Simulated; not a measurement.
# CHAlS at 2 levels of theory: results, times and hardware

CHAlS has 4 atoms, and is taken here with a charge of −1 and with spin multiplicity 2. A run at the r²SCAN-D4/def2-SVPD level (79 basis functions) finished in 4.8 s, on 1 thread of an Arm Neoverse V2. Every run below took under ten seconds.

Neighbour distances: C–S 1.61 Å, Al–C 1.88 Å. No bond of normal length joins CAlS and H, which come within 1.98 Å. Single points, run with an electronic-structure code. Settings: unrestricted. Each run used 1 thread of an Arm Neoverse V2.

| Method | Basis | Energy (hartree) | Wall time | Notes |
| --- | --- | --- | --- | --- |
| r²SCAN-D4 | def2-SVPD (79 functions) | −678.93572 | 4.8 s | no search from other starts |
| HF | STO-3G (24 functions) | −669.72854 | 0.24 s |  |

No cost ratio is given, since the runs differ in settings. ⟨S²⟩ of the unrestricted determinant reaches 1.59, against 0.75 for a pure spin state.

The r²SCAN-D4/def2-SVPD run was launched with `dft run input.yaml --threads 1 --pin off --max-ram 2610MiB --events-out events.jsonl --progress --plain --runs-dir runs`.

Each time is the wall time of a single run on a shared host, where other jobs can slow it. The program was a development build of December 2026, and later builds may differ in speed. Unless noted, its times include a search for a lower state from other starts. Results belong to these settings; their convergence is not shown here.
